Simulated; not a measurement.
# C32H18Se8 at 2 levels of theory: results, times and hardware

C32H18Se8 (SMILES c1c[se]c(-c2ccc(-c3ccc(-c4ccc(-c5ccc(-c6ccc(-c7ccc(-c8ccc[se]8)[se]7)[se]6)[se]5)[se]4)[se]3)[se]2)c1) has 58 atoms, and is taken here as neutral and with spin multiplicity 3, which need not be its ground state. A run at the PBE0-D4/def2-SVP level (794 basis functions) finished in 23 s, on one NVIDIA H100 GPU and 4 threads of an AMD EPYC 7R13 (Zen 3).

Neighbour distances: C–Se 1.86 to 1.89 Å, C–C 1.37 to 1.44 Å, C–H 1.09 Å. Single points, run with an electronic-structure code. Settings: def2-SVP (794 functions); unrestricted; no search from other starts; density fitting. Hardware for each run: one NVIDIA H100 GPU and 4 threads of an AMD EPYC 7R13 (Zen 3).

| Method | Energy (hartree) | Wall time | Notes |
| --- | --- | --- | --- |
| PBE-D4 | −20435.08144 | 7.0 s | started from an earlier run |
| PBE0-D4 | −20435.72956 | 23 s |  |

No ratio is drawn from the two times, since the runs differ in settings.

The PBE0-D4 run was launched with `dft run in.yaml --threads 4 --pin off --events-out ev --progress --plain --max-ram 46080MiB --backend cuda --devices 0, --max-vram 37GiB`.

Each time is the wall time of a single run on a shared host, where other jobs can slow it. Other jobs may have used the GPU too. The times of the program are those of a development build of December 2026. Results belong to these settings; their convergence is not shown here.
